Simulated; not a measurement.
What PBE and HSE06 cost for Ba2NH

The system is a crystal of composition Ba2NH. A run at the HSE06 level (4 atoms, 6×6×4 k mesh) finished in 35 min, on 1 thread of an Arm Neoverse N1.

Cell: 4 atoms, space group P-3m1, edges of 3.935, 3.935 and 6.944 Å, angles of 90°, 90° and 120°, 23.28 Å³ per atom. Single points, computed with an electronic-structure code. Settings: no spin polarisation. Hardware for each run: 1 thread of an Arm Neoverse N1.

Method  Basis        k mesh   Gap (eV)  Pressure (GPa)  Largest force (eV/Å)  Wall time  Notes
PBE     PAW, 420 eV  12×12×4  1.59      –               –                     14 s       started from an earlier run; also analysis of states
r²SCAN  PAW, 500 eV  12×12×4  1.85      −0.5            0.063                 34 s       also forces and stress
HSE06   PAW, 420 eV  6×6×4    2.47      −0.8            0.231                 35 min     also forces, stress, bands on a path, DOS and populations

No ratio to PBE is drawn for r²SCAN or HSE06, since the runs differ in settings.

The HSE06 run was launched with:
    dft run input.yaml --threads 1 --pin off --max-ram 2560MiB --backend cpu --events-out ev --progress --plain --runs-dir out

Each time is the wall time of a single run on a shared host, where other jobs can slow it. The times of the program are those of a development build of December 2026. Gaps are read on the k mesh, which can miss the band edges. Results belong to these settings; their convergence is not shown here.
